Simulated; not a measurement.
# How long does HSE06 take for Zr31CO64?

The system is a supercell of composition Zr31CO64. A run at the HSE06 level (96 atoms, 1×1×1 k mesh) finished in 2.9 min, on 8 threads of an Arm Neoverse V2, building on an earlier run.

Cell: 96 atoms, edges of 10.379, 10.483 and 10.758 Å, angles of 90°, 99.7° and 90°, 12.02 Å³ per atom. Single points with forces, run with an electronic-structure code. Settings: a 1×1×1 k mesh; no spin polarisation. Hardware for each run: 8 threads of an Arm Neoverse V2.
- PBE (plane waves to 420 eV with PAW (an earlier set); started from an earlier run): 5.4 s; gap 3.65 eV, largest force 0.019 eV/Å
- r²SCAN (plane waves to 500 eV with PAW (an earlier set)): 22 s; gap 4.12 eV, largest force 0.501 eV/Å
- HSE06 (plane waves to 420 eV with PAW (an earlier set); started from an earlier run; also populations and analysis of states): 2.9 min; gap 5.19 eV, largest force 0.990 eV/Å

No ratio to PBE is drawn for r²SCAN or HSE06, since the runs differ in settings. The gap is 1.54 eV wider with HSE06 than with PBE.

The HSE06 run was launched with `dft run input.yaml --threads 8 --pin off --max-ram 19783MiB --backend cpu --events-out ev --progress --plain --runs-dir out`.

Times are wall-clock times, each measured once on a shared host, where other jobs can slow it. The times of the program are those of a development build of December 2026. Gaps lie between the cell's highest filled and lowest empty level on the k mesh. Results belong to these settings; their convergence is not shown here.
